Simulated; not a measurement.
How long does r²SCAN take for CH6GeISi?

CH6GeISi (SMILES [SiH3][CH2][GeH+][I]) has 10 atoms, and is taken here with a charge of +1 and with spin multiplicity 1. A run at the r²SCAN-D4/def2-SVP level (120 basis functions) needed 2.4 s, on 2 threads of an Intel Xeon at 2.7 GHz. Every run below took under ten seconds.

Neighbour distances include: Ge–I 2.46 Å, Ge–C 1.95 Å, Si–C 1.99 Å, Ge–H 1.54 Å. Single points, computed with an electronic-structure code. Each one ran with 2 threads of an Intel Xeon at 2.7 GHz.

Method     Basis                     Energy (hartree)  Wall time  Notes
r²SCAN-D4  def2-SVP (120 functions)  −2705.32803       2.4 s      no search from other starts; core potential
HF         STO-3G (65 functions)     −9228.81514       1.3 s

No ratio is drawn from the two times, since the runs differ in settings.

The r²SCAN-D4/def2-SVP run was launched with:
    dft run input.yaml --threads 2 --pin off --max-ram 4350MiB --events-out events.jsonl --progress --plain --runs-dir runs

Times are wall-clock times, each measured once on a shared host, where other jobs can slow it. The program was a development build of December 2026, and later builds may differ in speed. Unless noted, its times include a search for a lower state from other starts. The results hold for the settings shown, and need not be converged.
